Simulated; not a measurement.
# The cost of calculations on InBH3OF

InBH3OF has 7 atoms, and is taken here as neutral and with spin multiplicity 1. A run at the CCSD(T)/def2-TZVPP level (185 basis functions) needed 2.8 min, on 2 threads of an Arm Neoverse N1.

Neighbour distances include: In–O 2.07 Å, In–B 2.76 Å, B–F 1.39 Å, B–O 1.31 Å. Single points, computed with an electronic-structure code. Settings: core potential. Each one ran with 2 threads of an Arm Neoverse N1.

| Method | Basis | Energy (hartree) | Correlation energy (hartree) | HOMO–LUMO gap (eV) | Dipole (D) | Wall time | Notes |
| --- | --- | --- | --- | --- | --- | --- | --- |
| LDA | def2-TZVPP (185 functions) | −390.26000 | – | 4.83 | – | 2.1 s |  |
| SVWN5 | def2-TZVPP (185 functions) | −390.27415 | – | – | – | 2.1 s |  |
| B97M-V | def2-TZVPP (185 functions) | −392.00874 | – | 5.36 | – | 19 s |  |
| r²SCAN-D4 | def2-TZVPP (185 functions) | −392.02757 | – | 5.58 | 2.28 | 9.0 s | also forces |
| HSE06-D4 | def2-TZVPP (185 functions) | −391.82562 | – | 6.36 | – | 6.0 s |  |
| PBE0-D4 | def2-TZVPP (185 functions) | −391.83658 | – | 7.12 | – | 5.0 s |  |
| ωB97X-V | def2-TZVPP (185 functions) | −391.96476 | – | 11.29 | – | 15 s |  |
| PBE-QIDH | def2-TZVPP (185 functions) | −391.60565 | – | – | – | 9.5 s | 7 frozen orbitals |
| MP2 | def2-QZVPP (343 functions) | −391.26957 | −1.11354 | – | – | 26 s | 7 frozen orbitals |
| RPA@PBE | def2-TZVPP (185 functions) | −391.41472 | −1.33332 | – | – | 12 s | 7 frozen orbitals |
| CCSD(T) | def2-TZVPP (185 functions) | −391.05883 | −0.91412 | – | – | 2.8 min | 7 frozen orbitals |

On like hardware and at like settings, PBE-QIDH/def2-TZVPP took about 4.5 times as long as LDA/def2-TZVPP, RPA@PBE/def2-TZVPP about 5.5 times and CCSD(T)/def2-TZVPP about 80 times. No ratio to LDA/def2-TZVPP is drawn for r²SCAN-D4/def2-TZVPP or MP2/def2-QZVPP, since the runs differ in settings.

The CCSD(T)/def2-TZVPP run was launched with `dft run in.yaml --threads 2 --pin off --events-out ev --progress --plain --max-ram 4352MiB`.

Each time is the wall time of a single run on a host shared with other jobs, which makes it rough. The times of the program are those of a development build of December 2026. Unless noted, its times include a search for a lower state from other starts. The results hold for the settings shown, and need not be converged.
